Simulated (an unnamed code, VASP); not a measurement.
# SrSn2N2: PBEsol and r²SCAN

The system is a crystal of composition SrSn2N2. A relaxation of cell and atoms at the r²SCAN+rVV10 level (10 atoms, 12×12×2 k mesh) took 1.9 min in the unnamed code, on 4 threads of an Arm Neoverse V1.

Starting cell: 10 atoms, space group P6_3/mmc, edges of 3.415, 3.415 and 20.340 Å, angles of 90°, 90° and 120°, 20.54 Å³ per atom. Relaxation of cell and atoms, run with the unnamed code. Further output: fields on a grid. Settings: plane waves to 500 eV with PAW; a 12×12×2 k mesh; no spin polarisation. r²SCAN+rVV10 took 1.9 min on 4 threads of an Arm Neoverse V1. Result: relaxed volume 20.63 Å³/atom, gap 1.46 eV.

The cell is the same as at the start above. Single point with forces and stress, run with VASP 6.6.1. Settings: plane waves to 520 eV with PAW (N, Sn_d, Sr_sv); a 6×6×2 k mesh; no spin polarisation; PBEsol. Result: gap 1.22 eV, pressure 0.3 GPa, largest force 0.048 eV/Å.

The r²SCAN+rVV10 run was launched with `dft run input.yaml --threads 4 --pin off --max-ram 4608MiB --backend cpu --events-out ev --progress --plain --runs-dir out`.

Each time is the wall time of a single run on a shared host, where other jobs can slow it. The times of the unnamed code are those of a development build of December 2026. Gaps are read on the k mesh, which can miss the band edges. The results hold for the settings shown, and need not be converged.
